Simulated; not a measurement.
# How long does CCSD(T) take for MgSiH3S?

MgSiH3S has 6 atoms, and is taken here with a charge of +1 and with spin multiplicity 1. A run at the CCSD(T)/def2-TZVPP level (158 basis functions) needed 24 s, on 2 threads of an Arm Neoverse V1. Every run below took under a minute.

Neighbour distances include: Si–S 2.06 Å, Mg–Si 2.71 Å, S–H 1.35 Å, Si–H 1.49 Å. Single points, run with an electronic-structure code. Settings: def2-TZVPP (158 functions). Hardware for each run: 2 threads of an Arm Neoverse V1.

| Method | Energy (hartree) | Correlation energy (hartree) | HOMO–LUMO gap (eV) | Wall time | Notes |
| --- | --- | --- | --- | --- | --- |
| PBE-D4 | −888.87427 | – | – | 1.6 s |  |
| r²SCAN-D4 | −889.23309 | – | – | 3.8 s |  |
| B3LYP-D4 | −889.38715 | – | – | 2.4 s |  |
| PBE0-D4 | −888.95130 | – | 3.90 | 2.2 s |  |
| ωB97M-V | −889.25577 | – | – | 8.5 s |  |
| CCSD(T) | −888.13604 | −0.53685 | – | 24 s | 11 frozen orbitals |

With matching settings and hardware, r²SCAN-D4 took about 2.3 times as long as PBE-D4, ωB97M-V about 5.3 times and CCSD(T) about 15 times.

The CCSD(T) run was launched with `dft run in.yaml --threads 2 --pin off --events-out ev --progress --plain --max-ram 4352MiB`.

Each time is the wall time of a single run on a shared host, where other jobs can slow it. The times of the program are those of a development build of December 2026. Unless noted, its times include a search for a lower state from other starts. Results belong to these settings; their convergence is not shown here.
